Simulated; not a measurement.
# Timings for AlGeNH6: PBE0 and CCSD(T)

AlGeNH6 has 9 atoms, and is taken here as neutral and with spin multiplicity 1. A run at the CCSD(T)/def2-TZVP level (152 basis functions) needed 1.8 min, on 1 thread of an AMD EPYC (Zen 3). Every run below took under five minutes.

Neighbour distances include: Al–Ge 2.82 Å, Ge–N 2.11 Å, Al–N 1.94 Å, Ge–H 1.60 to 1.75 Å. Single points, computed with an electronic-structure code. Hardware for each run: 1 thread of an AMD EPYC (Zen 3).

| Method | Basis | Energy (hartree) | Correlation energy (hartree) | HOMO–LUMO gap (eV) | Dipole (D) | Wall time | Notes |
| --- | --- | --- | --- | --- | --- | --- | --- |
| PBE0 | def2-TZVPD (188 functions) | −2377.39960 | – | 5.78 | 2.46 | 24 s | also forces |
| CCSD(T) | def2-TZVP (152 functions) | −2375.88200 | −0.60580 | – | – | 1.8 min | 15 frozen orbitals |

No cost ratio is given, since the runs differ in settings.

The CCSD(T)/def2-TZVP run was launched with `dft run input.yaml --threads 1 --pin off --max-ram 2610MiB --events-out events.jsonl --progress --plain --runs-dir runs`.

Each time is the wall time of a single run on a host shared with other jobs, which makes it rough. The times of the program are those of a development build of December 2026. Unless noted, its times include a search for a lower state from other starts. The results hold for the settings shown, and need not be converged.
